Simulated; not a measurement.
# What HF and r²SCAN cost for CHBrSiSn

CHBrSiSn (SMILES [SiH]#[C][Sn][Br]) has 5 atoms, and is taken here as neutral and with spin multiplicity 1. A run at the r²SCAN-D4/def2-SVP level (95 basis functions) needed 2.9 s, on 1 thread of an Intel Xeon Platinum 8259CL (Cascade Lake). Every run below took under ten seconds.

Neighbour distances: Sn–Br 2.59 Å, Sn–C 2.20 Å, Si–C 1.71 Å, Si–H 1.46 Å. Single points, run with an electronic-structure code. Each one ran with 1 thread of an Intel Xeon Platinum 8259CL (Cascade Lake).
- r²SCAN-D4 (def2-SVP, 95 functions; no search from other starts; core potential): 2.9 s; energy −3116.15147 hartree
- HF (STO-3G, 60 functions): 2.2 s; energy −8831.34441 hartree

No cost ratio is given, since the runs differ in settings.

The r²SCAN-D4/def2-SVP run was launched with `dft run input.yaml --threads 1 --pin off --max-ram 2610MiB --events-out events.jsonl --progress --plain --runs-dir runs`.

Times are wall-clock times, each measured once on a shared host, where other jobs can slow it. The times of the program are those of a development build of December 2026. Unless noted, its times include a search for a lower state from other starts. The results hold for the settings shown, and need not be converged.
